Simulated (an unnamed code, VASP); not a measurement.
# How long does r²SCAN take for CaZrF6?

The system is a crystal of composition CaZrF6. A relaxation of cell and atoms at the r²SCAN+rVV10 level (8 atoms, 8×8×4 k mesh) took 30 s in the unnamed code, on 4 threads of an Arm Neoverse V2.

Starting cell: 8 atoms, space group P4/mmm, edges of 3.403, 3.403 and 7.133 Å, angles of 90°, 10.32 Å³ per atom. Relaxation of cell and atoms, run with the unnamed code. Settings: plane waves to 500 eV with PAW; an 8×8×4 k mesh; no spin polarisation. r²SCAN+rVV10 took 30 s on 4 threads of an Arm Neoverse V2. Result: relaxed volume 10.26 Å³/atom, gap 3.26 eV.

Another cell: 8 atoms, space group P1, edges of 4.149, 4.133 and 6.664 Å, angles of 90.9°, 90.3° and 84.5°, 14.22 Å³ per atom. Single point with forces and stress, run with VASP 6.6.1. Settings: plane waves to 600 eV with PAW (Ca_sv, F, Zr_sv); a 6×6×4 k mesh; no spin polarisation; PBEsol. Result: gap 4.18 eV, pressure 0.2 GPa, largest force 0.092 eV/Å.

The r²SCAN+rVV10 run was launched with `dft run input.yaml --threads 4 --pin off --max-ram 4608MiB --backend cpu --events-out ev --progress --plain --runs-dir out`.

Each time is the wall time of a single run on a shared host, where other jobs can slow it. The times of the unnamed code are those of a development build of December 2026. Gaps are read on the k mesh, which can miss the band edges. Results belong to these settings; their convergence is not shown here.
